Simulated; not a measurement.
# BSi6: results and run times by method

BSi6 has 7 atoms, and is taken here with a charge of −1 and with spin multiplicity 3, which need not be its ground state. A run at the PBE0-D4/def2-TZVPD level (295 basis functions) took 38 s, on 4 threads of an Arm Neoverse V1. Every run below took under five minutes.

Neighbour distances: Si–Si 2.34 to 2.45 Å, B–Si 1.91 to 2.23 Å. Single points, computed with an electronic-structure code. Settings: def2-TZVPD (295 functions); unrestricted; no search from other starts. Each run used 4 threads of an Arm Neoverse V1.
- PBE-D4 (started from an earlier run): 12 s; energy −1760.97966 hartree
- BHLYP-D4 (started from an earlier run): 99 s; energy −1761.80433 hartree
- PBE0-D4: 38 s; energy −1761.11183 hartree

No ratio to PBE-D4 is drawn for BHLYP-D4 or PBE0-D4, because of different settings or a start from an earlier run. The highest filled level lies above zero in at least one run, where the extra charge is then held only by the finite basis.

The PBE0-D4 run was launched with `dft run in.yaml --threads 4 --pin off --events-out ev --progress --plain --max-ram 4787MiB`.

Times are wall-clock times, each measured once on a shared host, where other jobs can slow it. The program was a development build of December 2026, and later builds may differ in speed. The results hold for the settings shown, and need not be converged.
